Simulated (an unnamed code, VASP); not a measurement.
# Cu14: results and run times by method

The system is an interface cell of composition Cu14. A relaxation of the atoms and part of the cell at the r²SCAN level (14 atoms, 14×6×6 k mesh) needed 51 min in the unnamed code, on 4 threads of an Arm Neoverse V2.

Starting cell: 14 atoms, edges of 2.531, 7.592 and 10.025 Å, angles of 90°. Relaxation of the atoms and part of the cell, run with the unnamed code. Further output: fields on a grid. Settings: plane waves to 500 eV with PAW (an earlier set); a 14×6×6 k mesh; no spin polarisation. r²SCAN took 51 min on 4 threads of an Arm Neoverse V2. Result: no gap.

Another structure of this composition: 14 atoms, edges of 2.566, 7.698 and 9.195 Å, angles of 90°. Single point with forces, stress and fields on a grid, computed with VASP 6.6.1. Settings: plane waves to 520 eV with PAW (Cu); a 14×6×6 k mesh; no spin polarisation; PBE with 1 MPI rank on an Intel Xeon (Emerald Rapids). Result: no gap, largest force 0.067 eV/Å.

The r²SCAN run was launched with `dft run input.yaml --threads 4 --pin off --max-ram 12288MiB --backend cpu --events-out ev --progress --plain --runs-dir out`.

Each time is the wall time of a single run on a host shared with other jobs, which makes it rough. The unnamed code was a development build of December 2026, and later builds may differ in speed. The results hold for the settings shown, and need not be converged.
